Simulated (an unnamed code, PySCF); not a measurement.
# What LDA and CCSD(T) cost for CH4ClInOS

CH4ClInOS (SMILES C[O][In]([SH])[Cl]) has 9 atoms, and is taken here as neutral and with spin multiplicity 1. A run at the CCSD(T)/def2-TZVPP level (252 basis functions) took 4.4 min in the unnamed code, on 4 threads of an Arm Neoverse V2.

Neighbour distances include: In–Cl 2.32 Å, In–S 2.35 Å, In–O 1.96 Å, C–O 1.41 Å. Single points, run with the unnamed code. Settings: core potential. Hardware for each run: 4 threads of an Arm Neoverse V2.

| Method | Basis | Energy (hartree) | Correlation energy (hartree) | HOMO–LUMO gap (eV) | Dipole (D) | Wall time | Notes |
| --- | --- | --- | --- | --- | --- | --- | --- |
| LDA | def2-TZVPP (252 functions) | −1160.33749 | – | 3.27 | – | 1.4 s |  |
| revPBE-D4 | def2-TZVPP (252 functions) | −1164.30391 | – | 3.47 | – | 2.4 s |  |
| B97M-V | def2-TZVPP (252 functions) | −1164.18997 | – | 3.96 | – | 12 s |  |
| r²SCAN-D4 | def2-TZVPP (252 functions) | −1164.38547 | – | 3.92 | 1.42 | 6.0 s | also forces |
| HSE06-D4 | def2-TZVPP (252 functions) | −1163.99389 | – | 4.96 | – | 4.1 s |  |
| LC-ωPBE | def2-TZVPP (252 functions) | −1164.15005 | – | 10.75 | – | 3.1 s |  |
| PBE0-D4 | def2-TZVPP (252 functions) | −1164.01620 | – | 5.74 | – | 3.9 s |  |
| B2PLYP | def2-TZVPP (252 functions) | −1163.87425 | – | – | – | 7.0 s | 16 frozen orbitals |
| MP2 | def2-QZVPP (456 functions) | −1162.81331 | −1.31206 | – | – | 21 s | 16 frozen orbitals |
| RPA@PBE | def2-TZVPP (252 functions) | −1163.05197 | −1.65894 | – | – | 8.0 s | 16 frozen orbitals |
| CCSD(T) | def2-TZVPP (252 functions) | −1162.60736 | −1.13729 | – | – | 4.4 min | 16 frozen orbitals |

On like hardware and at like settings, B2PLYP/def2-TZVPP took about 4.8 times as long as LDA/def2-TZVPP, RPA@PBE/def2-TZVPP about 5.5 times and CCSD(T)/def2-TZVPP about 180 times. No ratio to LDA/def2-TZVPP is drawn for r²SCAN-D4/def2-TZVPP or MP2/def2-QZVPP, since the runs differ in settings.

Another geometry was used too. Neighbour distances include: In–Cl 2.31 Å, In–S 2.41 Å, In–O 2.01 Å, C–O 1.40 Å. Single points, run with PySCF 2.14.0. Settings: core potential. Each one ran with 1 thread of an Intel Xeon at 2.7 GHz.

| Method | Basis | Energy (hartree) | Correlation energy (hartree) | HOMO–LUMO gap (eV) | Dipole (D) | Notes |
| --- | --- | --- | --- | --- | --- | --- |
| BLYP | def2-SVPD (161 functions) | −1163.91501 | – | 2.86 | 0.70 | also forces |
| HF | def2-SVP (110 functions) | −1161.02369 | – | 11.78 | 0.42 | also forces |
| B3LYP | def2-SVPD (161 functions) | −1164.10305 | – | 4.64 | 0.56 | also forces |
| CCSD | def2-SVP (110 functions) | −1161.74590 | −0.72221 | – | – | 16 frozen orbitals |

The CCSD(T)/def2-TZVPP run was launched with `dft run in.yaml --threads 4 --pin off --events-out ev --progress --plain --max-ram 10444MiB`.

Times are wall-clock times, each measured once on a shared host, where other jobs can slow it. The times of the unnamed code are those of a development build of December 2026. Unless noted, its times include a search for a lower state from other starts. The results hold for the settings shown, and need not be converged.
